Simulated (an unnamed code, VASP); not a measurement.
ZrPdAs2: PBEsol and r²SCAN

The system is a crystal of composition ZrPdAs2. A relaxation of cell and atoms at the r²SCAN+rVV10 level (8 atoms, 6×6×6 k mesh) took 5.4 min in the unnamed code, on 4 threads of an Arm Neoverse V1.

Starting cell: 8 atoms, space group P4mm, edges of 6.541, 6.541 and 5.094 Å, angles of 112.9°, 112.9° and 45.8°, 17.71 Å³ per atom. Relaxation of cell and atoms, run with the unnamed code. Further output: fields on a grid. Settings: plane waves to 500 eV with PAW; a 6×6×6 k mesh; no spin polarisation. r²SCAN+rVV10 took 5.4 min on 4 threads of an Arm Neoverse V1. Result: relaxed volume 18.38 Å³/atom, no gap.

Starting cell: 8 atoms, space group P1, edges of 6.466, 6.549 and 5.003 Å, angles of 112.6°, 112° and 45.8°, 17.30 Å³ per atom. Relaxation of cell and atoms, run with VASP 6.6.1. Settings: plane waves to 500 eV with PAW (As, Pd, Zr_sv); a 4×4×4 k mesh; no spin polarisation; PBEsol. Result: relaxed volume 17.77 Å³/atom, no gap.

The r²SCAN+rVV10 run was launched with:
    dft run input.yaml --threads 4 --pin off --max-ram 4608MiB --backend cpu --events-out ev --progress --plain --runs-dir out

Times are wall-clock times, each measured once on a shared host, where other jobs can slow it. The unnamed code was a development build of December 2026, and later builds may differ in speed. The results hold for the settings shown, and need not be converged.
